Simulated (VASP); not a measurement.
The cost of calculations on PoSe

The system is a crystal of composition PoSe. A run at the HSE06 level (2 atoms, 6×6×6 k mesh) took 72 min in VASP, with 1 MPI rank on an Intel Xeon Platinum 8559C (Emerald Rapids).

Cell: 2 atoms, space group F-43m, edges of 4.876 Å, angles of 60°, 40.97 Å³ per atom. Single points, computed with VASP 6.6.1. Settings: no spin polarisation.

Method  Basis                   k mesh  Gap (eV)  Pressure (GPa)  Wall time  Hardware                                                Notes
PBE     PAW (Po_d, Se), 530 eV  8×8×8   none      0.0             21 s       1 MPI rank, Intel Xeon Platinum 8559C (Emerald Rapids)
r²SCAN  PAW (Po_d, Se), 550 eV  8×8×8   none      −0.7            2.6 min    1 MPI rank, AMD EPYC 7R13 (Zen 3)
HSE06   PAW (Po_d, Se), 450 eV  6×6×6   none      −1.5            72 min     1 MPI rank, Intel Xeon Platinum 8559C (Emerald Rapids)  also fields on a grid

No ratio to PBE is drawn for r²SCAN or HSE06, since the runs differ in hardware or settings. The times of r²SCAN and HSE06 include a first step with PBE, which took 40 s and 8.8 s. A busy host probably lengthened the run of r²SCAN.

Each step of the HSE06 run was launched with:
    mpirun -np 1 vasp_std > vasp.out

Times are wall-clock times, each measured once on a host shared with other jobs, which makes it rough. The results hold for the settings shown, and need not be converged.
